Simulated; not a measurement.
# CH3Cl3SeZr at 2 levels of theory: results, times and hardware

CH3Cl3SeZr has 9 atoms, and is taken here with a charge of +1 and with spin multiplicity 2. A run at the PBE0/def2-SVPD level (200 basis functions) finished in 31 s, on 2 threads of an Arm Neoverse V1.

Neighbour distances include: Zr–Se 2.51 Å, Zr–Cl 2.32 to 2.34 Å, Zr–C 3.05 Å, C–Se 1.97 Å. Single point, run with an electronic-structure code. Settings: def2-SVPD (200 functions); unrestricted; core potential. PBE0 took 31 s on 2 threads of an Arm Neoverse V1. Result: energy −3867.53416 hartree.

Another geometry was used too. Neighbour distances include: Zr–Se 2.51 Å, Zr–Cl 2.32 to 2.33 Å, Zr–C 3.06 Å, C–Se 1.97 Å. Single point, run with an electronic-structure code. Settings: cc-pVTZ-DK (294 functions); restricted open-shell. B3LYP5 took 58 s on 4 threads of an Arm Neoverse V2. Result: energy −7452.68614 hartree.

The PBE0/def2-SVPD run was launched with `dft run input.yaml --threads 2 --pin off --max-ram 6090MiB --events-out events.jsonl --progress --plain --runs-dir runs`.

Times are wall-clock times, each measured once on a shared host, where other jobs can slow it. The times of the program are those of a development build of December 2026. Unless noted, its times include a search for a lower state from other starts. Results belong to these settings; their convergence is not shown here.
